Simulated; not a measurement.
# Ga6Sb6 at 3 levels of theory: results, times and hardware

Ga6Sb6 has 12 atoms, and is taken here with a charge of −1 and with spin multiplicity 2. A run at the PBE-QIDH/def2-TZVP level (588 basis functions) took 21 s, on one NVIDIA H100 GPU and 2 threads of an AMD EPYC 7R13 (Zen 3), building on an earlier run. Every run below took under a minute.

Neighbour distances: Sb–Sb 3.07 Å, Ga–Sb 2.51 to 3.25 Å, Ga–Ga 2.55 to 3.05 Å. Single points, run with an electronic-structure code. Settings: def2-TZVP (588 functions); unrestricted; no search from other starts; density fitting; core potential. Each one ran with one NVIDIA H100 GPU and 2 threads of an AMD EPYC 7R13 (Zen 3).
- PBE-D4 (started from an earlier run): 11 s; energy −12989.51332 hartree
- PBE0-D4: 18 s; energy −12989.77803 hartree
- PBE-QIDH (78 frozen orbitals; started from an earlier run): 21 s; energy −12986.52202 hartree

No ratio to PBE-D4 is drawn for PBE0-D4 or PBE-QIDH, because of different settings or a start from an earlier run.

The PBE-QIDH run was launched with `dft run in.yaml --threads 2 --pin off --events-out ev --progress --plain --max-ram 32768MiB --backend cuda --devices 0, --max-vram 18GiB`.

Each time is the wall time of a single run on a host shared with other jobs, which makes it rough. Other jobs may have used the GPU too. The program was a development build of December 2026, and later builds may differ in speed. Results belong to these settings; their convergence is not shown here.
